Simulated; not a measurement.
# The cost of calculations on CH3BBrN

CH3BBrN (SMILES BrB1CN1) has 7 atoms, and is taken here as neutral and with spin multiplicity 1. A run at the CCSD(T)/def2-TZVPP level (183 basis functions) finished in 71 s, on 2 threads of an Arm Neoverse V2.

Neighbour distances include: B–Br 1.88 Å, C–N 1.48 Å, B–N 1.34 Å, B–C 1.55 Å. Single points, run with an electronic-structure code. Each one ran with 2 threads of an Arm Neoverse V2.

| Method | Basis | Energy (hartree) | Correlation energy (hartree) | HOMO–LUMO gap (eV) | Dipole (D) | Wall time | Notes |
| --- | --- | --- | --- | --- | --- | --- | --- |
| BLYP-D4 | def2-TZVPP (183 functions) | −2693.71361 | – | 5.77 | – | 2.0 s |  |
| revPBE-D4 | def2-TZVPP (183 functions) | −2693.48682 | – | 5.79 | – | 2.0 s |  |
| B97M-V | def2-TZVPP (183 functions) | −2693.26748 | – | 6.50 | – | 11 s |  |
| r²SCAN-D4 | def2-TZVPP (183 functions) | −2693.64048 | – | 6.32 | 1.85 | 4.7 s | also forces |
| HSE06-D4 | def2-TZVPP (183 functions) | −2693.28483 | – | 7.25 | – | 3.0 s |  |
| PBE0-D4 | def2-TZVPP (183 functions) | −2693.28748 | – | 8.03 | – | 2.7 s |  |
| ωB97X-V | def2-TZVPP (183 functions) | −2693.45535 | – | 12.64 | – | 8.0 s |  |
| PBE-QIDH | def2-TZVPP (183 functions) | −2692.95413 | – | – | – | 4.8 s | 12 frozen orbitals |
| MP2 | def2-QZVPP (350 functions) | −2692.36429 | −1.09172 | – | – | 16 s | 12 frozen orbitals |
| RPA@PBE | def2-TZVPP (183 functions) | −2692.33378 | −1.15766 | – | – | 4.5 s | 12 frozen orbitals |
| CCSD(T) | def2-TZVPP (183 functions) | −2692.01221 | −0.79430 | – | – | 71 s | 12 frozen orbitals |

At the same numerical settings on the same kind of machine, PBE-QIDH/def2-TZVPP took about 2.4 times as long as BLYP-D4/def2-TZVPP, RPA@PBE/def2-TZVPP about 2.3 times and CCSD(T)/def2-TZVPP about 35 times. No ratio to BLYP-D4/def2-TZVPP is drawn for r²SCAN-D4/def2-TZVPP or MP2/def2-QZVPP, since the runs differ in settings.

The CCSD(T)/def2-TZVPP run was launched with `dft run in.yaml --threads 2 --pin off --events-out ev --progress --plain --max-ram 4352MiB`.

Each time is the wall time of a single run on a host shared with other jobs, which makes it rough. The program was a development build of December 2026, and later builds may differ in speed. Unless noted, its times include a search for a lower state from other starts. The results hold for the settings shown, and need not be converged.
